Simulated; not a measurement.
What PBE and HSE06 cost for BSi72N96

The system is a supercell of composition BSi72N96 with a charge of +3 per cell. A run at the HSE06 level (169 atoms, 1×1×1 k mesh) needed 11 min, on 8 threads of an Intel Xeon at 2.5 GHz (Skylake/Cascade Lake), building on an earlier run.

Cell: 169 atoms, edges of 13.273, 13.273 and 11.705 Å, angles of 90°, 90° and 120°, 10.57 Å³ per atom. Single points with forces, computed with an electronic-structure code. Settings: a 1×1×1 k mesh; no spin polarisation. Hardware for each run: 8 threads of an Intel Xeon at 2.5 GHz (Skylake/Cascade Lake).

Method  Basis                         Gap (eV)  Largest force (eV/Å)  Wall time  Notes
PBE     PAW (an earlier set), 420 eV  2.40      0.026                 32 s       started from an earlier run
r²SCAN  PAW (an earlier set), 500 eV  2.84      0.271                 64 s
HSE06   PAW (an earlier set), 420 eV  3.75      0.338                 11 min     started from an earlier run; also populations and analysis of states

No ratio to PBE is drawn for r²SCAN or HSE06, since the runs differ in settings. From PBE to HSE06 the gap goes from 2.40 to 3.75 eV.

The HSE06 run was launched with:
    dft run input.yaml --threads 8 --pin off --max-ram 19783MiB --backend cpu --events-out ev --progress --plain --runs-dir out

Each time is the wall time of a single run on a shared host, where other jobs can slow it. The times of the program are those of a development build of December 2026. Gaps lie between the cell's highest filled and lowest empty level on the k mesh. The results hold for the settings shown, and need not be converged.
